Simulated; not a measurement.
CH5NO2Si at 2 levels of theory: results, times and hardware

CH5NO2Si has 10 atoms, and is taken here with a charge of −1 and with spin multiplicity 2. A run at the ωB97/def2-TZVPP level (236 basis functions) took 27 s, on 4 threads of an Arm Neoverse V1. Every run below took under a minute.

Neighbour distances include: Si–O 1.65 Å, Si–C 1.91 Å, C–O 1.22 Å, C–N 1.35 Å. Single point with forces, run with an electronic-structure code. Settings: 6-31G* (84 functions); unrestricted. revPBE-D3(BJ)-ATM took 4.0 s on 4 threads of an Arm Neoverse V1. Result: energy −535.62367 hartree.

Another geometry was used too. Neighbour distances include: Si–O 1.67 Å, Si–C 1.89 Å, C–O 1.22 Å, C–N 1.41 Å. The geometry need not be a minimum. Single point, run with an electronic-structure code. Settings: def2-TZVPP (236 functions); unrestricted. ωB97 took 27 s on 4 threads of an Arm Neoverse V1. Result: energy −535.86574 hartree.

The ωB97/def2-TZVPP run was launched with:
    dft run in.yaml --threads 4 --pin off --events-out ev --progress --plain --max-ram 10444MiB

Each time is the wall time of a single run on a shared host, where other jobs can slow it. The times of the program are those of a development build of December 2026. Unless noted, its times include a search for a lower state from other starts. The results hold for the settings shown, and need not be converged.
